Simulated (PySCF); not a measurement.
Timings for C3N3Tm: TPSSh and CAM-B3LYP

C3N3Tm has 7 atoms, and is taken here with a charge of −1 and with spin multiplicity 1. A run at the CAM-B3LYP level (115 basis functions) needed 11 s in PySCF, on 2 threads of an Arm Neoverse V1, building on an earlier run.

Neighbour distances: Tm–C 2.55 Å, C–N 1.17 Å. Single points with forces, run with PySCF 2.14.0. Settings: Tm lcecp-0-SVP with ECP59, C def2-SVP, N def2-SVP (115 functions); density fitting; 13 f electrons in the core, outside the multiplicity; started from an earlier run. Each run used 2 threads of an Arm Neoverse V1.

Method     Energy (hartree)  HOMO–LUMO gap (eV)  Wall time
CAM-B3LYP  −310.76804        9.03                11 s
TPSSh      −310.93921        5.87                12 s

No ratio is drawn from the two times, because of a start from an earlier run.

The CAM-B3LYP run was launched with:
    OMP_NUM_THREADS=2 python run.py

Times are wall-clock times, each measured once on a shared host, where other jobs can slow it. The results hold for the settings shown, and need not be converged.
